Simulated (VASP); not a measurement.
# The cost of calculations on Mg3ZnS4

The system is a periodic cell of composition Mg3ZnS4. A run at the HSE06 level (64 atoms, 1×1×1 k mesh) finished in 13 min in VASP, on one NVIDIA H100 GPU and 4 MPI ranks on an AMD EPYC 7R13 (Zen 3).

Cell: 64 atoms, space group P1, edges of 11.155 Å, angles of 90°, 21.69 Å³ per atom. Single points with forces, stress and fields on a grid, run with VASP 6.6.1. Settings: plane waves to 520 eV with PAW (Mg, S, Zn); no spin polarisation.

| Method | k mesh | Gap (eV) | Pressure (GPa) | Largest force (eV/Å) | Wall time | Hardware | Notes |
| --- | --- | --- | --- | --- | --- | --- | --- |
| PBEsol | 1×1×1 shifted | 3.66 | 0.0 | 0.025 | 49 min | 1 MPI rank, AMD EPYC 7R43 (Zen 3) | symmetry off |
| HSE06 | 1×1×1 | 4.19 | 0.9 | 0.249 | 13 min | 1 × NVIDIA H100 + 4 MPI ranks, AMD EPYC 7R13 (Zen 3) | PRECFOCK = Fast |

No ratio is drawn from the two times, since the runs differ in hardware and settings. The time of HSE06 includes a first step with PBE, which took 3.7 min. A busy host probably lengthened the run of HSE06.

Each step of the HSE06 run was launched with `mpirun -np 4 vasp_gam > vasp.out`.

Each time is the wall time of a single run on a shared host, where other jobs can slow it. Other jobs may have used the GPU too. Gaps are read on the k mesh, which can miss the band edges. The results hold for the settings shown, and need not be converged.
